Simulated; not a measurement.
# SiH4TeO: results and run times by method

SiH4TeO has 7 atoms, and is taken here with a charge of +1 and with spin multiplicity 2. A run at the PBE0/def2-TZVPD level (178 basis functions) needed 39 s, on 1 thread of an AMD EPYC (Zen 3). Every run below took under a minute.

Neighbour distances include: Si–Te 2.50 Å, Si–O 1.64 Å, Te–H 1.66 Å, Si–H 1.48 Å. Single point with forces, run with an electronic-structure code. Settings: def2-TZVP (142 functions); restricted open-shell; core potential. CAM-B3LYP-D3(BJ)-ATM took 24 s on 2 threads of an Arm Neoverse V1. Result: energy −634.90564 hartree.

Another geometry was used too. Neighbour distances include: Si–Te 2.50 Å, Si–O 1.66 Å, Te–H 1.67 Å, Si–H 1.48 to 1.49 Å. Single point, computed with an electronic-structure code. Settings: def2-TZVPD (178 functions); unrestricted; core potential. PBE0 took 39 s on 1 thread of an AMD EPYC (Zen 3). Result: energy −634.73501 hartree.

The PBE0/def2-TZVPD run was launched with `dft run input.yaml --threads 1 --pin off --max-ram 2610MiB --events-out events.jsonl --progress --plain --runs-dir runs`.

Each time is the wall time of a single run on a host shared with other jobs, which makes it rough. The program was a development build of December 2026, and later builds may differ in speed. Unless noted, its times include a search for a lower state from other starts. Results belong to these settings; their convergence is not shown here.
